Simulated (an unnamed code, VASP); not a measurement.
# Timings for Al31N32: HSE06

The system is a supercell of composition Al31N32 with a charge of −2 per cell. A relaxation of the atoms at the HSE06 level (63 atoms, 1×1×1 shifted k mesh) needed 34 s in the unnamed code, on one NVIDIA GB200 GPU and 8 threads of an Arm Neoverse V2.

Starting cell: 63 atoms, edges of 8.755 Å, angles of 90°, 10.65 Å³ per atom. Relaxation of the atoms, run with the unnamed code. Further output: populations and analysis of states. Settings: plane waves to 420 eV with PAW; a 1×1×1 shifted k mesh; spin-polarised; symmetry off. HSE06 took 34 s on one NVIDIA GB200 GPU and 8 threads of an Arm Neoverse V2. Result: gap 1.25 eV, net moment 1.00 μB.

The cell is the same as at the start above. Single point with forces, stress and populations, computed with VASP 6.6.1. Settings: plane waves to 520 eV with PAW (Al, N); a 1×1×1 shifted k mesh; spin-polarised; symmetry off; PBEsol. Result: no gap, largest force 0.384 eV/Å, net moment 1.00 μB.

A busy host probably lengthened the run of PBEsol.

The HSE06 run was launched with `dft run in.yaml --threads 8 --pin off --max-ram 118750MiB --runs-dir r --events-out ev --progress --plain --backend cuda --devices 0, --max-vram 170GiB`.

Times are wall-clock times, each measured once on a host shared with other jobs, which makes it rough. Other jobs may have used the GPU too. The unnamed code was a development build of December 2026, and later builds may differ in speed. With spin, its times can include a search for a lower state. Gaps lie between the cell's highest filled and lowest empty level on the k mesh. The 1×1×1 mesh is coarse, and a denser one would cost more. Results belong to these settings; their convergence is not shown here.
